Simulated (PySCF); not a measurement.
# The cost of calculations on C4H10OSi

C4H10OSi (SMILES CCC=CO[SiH3]) has 16 atoms, and is taken here as neutral and with spin multiplicity 1. An NMR calculation at the PBE0/pcSseg-1 level (159 basis functions) took 19 s in PySCF, on 1 thread of an Arm Neoverse V2. Every run below took under a minute.

Neighbour distances include: Si–O 1.62 Å, C–O 1.35 Å, C–C 1.32 to 1.53 Å, Si–H 1.45 to 1.47 Å. NMR calculations, computed with PySCF 2.14.0 (with in-house routines). Settings: pcSseg-1 (159 functions); density fitting. Each one ran with 1 thread of an Arm Neoverse V2.
- PW91 (also field gradients and a triplet excitation): 22 s; mean C shielding 103.1 ppm, mean H shielding 28.22 ppm, HOMO–LUMO gap 4.79 eV
- PBE0 (also field gradients and fields on a grid): 19 s; mean C shielding 108.5 ppm, mean H shielding 28.34 ppm, HOMO–LUMO gap 6.82 eV
- ωB97X: 17 s; mean C shielding 111.3 ppm, mean H shielding 28.49 ppm, HOMO–LUMO gap 11.21 eV

No ratio to PW91 is drawn for PBE0 or ωB97X, since the runs differ in settings.

Each time is the wall time of a single run on a host shared with other jobs, which makes it rough. Results belong to these settings; their convergence is not shown here.
